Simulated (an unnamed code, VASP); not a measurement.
# How long does r²SCAN take for OsAsTe?

The system is a crystal of composition OsAsTe. A relaxation of cell and atoms at the r²SCAN+rVV10 level (12 atoms, 4×4×4 k mesh) needed 3.6 min in the unnamed code, on 4 threads of an Arm Neoverse V2.

Starting cell: 12 atoms, space group P2_1/c, edges of 6.336, 6.299 and 6.459 Å, angles of 90°, 113.5° and 90°, 19.70 Å³ per atom. Relaxation of cell and atoms, computed with the unnamed code. Settings: plane waves to 500 eV with PAW; a 4×4×4 k mesh; no spin polarisation. r²SCAN+rVV10 took 3.6 min on 4 threads of an Arm Neoverse V2. Result: relaxed volume 19.88 Å³/atom, gap 0.53 eV.

The cell is the same as at the start above. Single point with forces and stress, run with VASP 6.6.1. Settings: plane waves to 600 eV with PAW (As, Os, Te); a 4×4×4 k mesh; no spin polarisation; PBEsol. Result: gap 0.45 eV, pressure 0.3 GPa, largest force 0.017 eV/Å.

The r²SCAN+rVV10 run was launched with `dft run input.yaml --threads 4 --pin off --max-ram 4608MiB --backend cpu --events-out ev --progress --plain --runs-dir out`.

Times are wall-clock times, each measured once on a host shared with other jobs, which makes it rough. The times of the unnamed code are those of a development build of December 2026. Gaps are read on the k mesh, which can miss the band edges. The results hold for the settings shown, and need not be converged.
